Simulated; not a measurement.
# SrAgAs at 5 levels of theory: results, times and hardware

The system is a crystal of composition SrAgAs. A run at the HSE06 level (6 atoms, 6×6×2 k mesh) finished in 87 s, on one NVIDIA H100 GPU and 2 threads of an AMD EPYC 7R13 (Zen 3).

Cell: 6 atoms, space group P6_3/mmc, edges of 4.538, 4.538 and 8.376 Å, angles of 90°, 90° and 120°, 24.90 Å³ per atom. Single points with forces, stress and bands on a path, run with an electronic-structure code. Settings: no spin polarisation.
- PBE (plane waves to 420 eV with PAW; 6×6×4 mesh): 11 s on 2 threads of an AMD EPYC 7R13 (Zen 3); no gap, pressure 1.2 GPa
- r²SCAN (plane waves to 500 eV with PAW; 6×6×4 mesh): 9.4 s on 2 threads of an AMD EPYC 7R13 (Zen 3); gap 0.10 eV, pressure 0.0 GPa
- HSE06 (plane waves to 420 eV with PAW; 6×6×2 mesh): 87 s on one NVIDIA H100 GPU and 2 threads of an AMD EPYC 7R13 (Zen 3); gap 0.36 eV, pressure 0.4 GPa
- PBE0 (plane waves to 420 eV with PAW; 6×6×2 mesh): 2.1 min on one NVIDIA H100 GPU and 2 threads of an AMD EPYC 7R13 (Zen 3); gap 0.91 eV, pressure 0.3 GPa

No ratio to PBE is drawn for r²SCAN, HSE06 or PBE0, since the runs differ in hardware or settings.

Starting cell: 6 atoms, space group P6_3/mmc, edges of 4.569, 4.569 and 8.455 Å, angles of 90°, 90° and 120°, 25.47 Å³ per atom. Relaxations of cell and atoms, run with an electronic-structure code. Settings: a 6×6×4 k mesh; no spin polarisation. Hardware for each run: 2 threads of an AMD EPYC 7R13 (Zen 3).
- LDA (plane waves to 420 eV with PAW; also fields on a grid): 28 s; relaxed volume 23.14 Å³/atom, no gap
- r²SCAN (plane waves to 500 eV with PAW): 25 s; relaxed volume 24.90 Å³/atom, gap 0.10 eV

No cost ratio is given, since the runs differ in settings.

The r²SCAN (relaxation) run was launched with `dft run input.yaml --threads 2 --pin off --max-ram 29491MiB --backend cpu --events-out ev --progress --plain --runs-dir out`.

Each time is the wall time of a single run on a host shared with other jobs, which makes it rough. Other jobs may have used the GPU too. The times of the program are those of a development build of December 2026. Gaps are read on the k mesh, which can miss the band edges. Results belong to these settings; their convergence is not shown here.
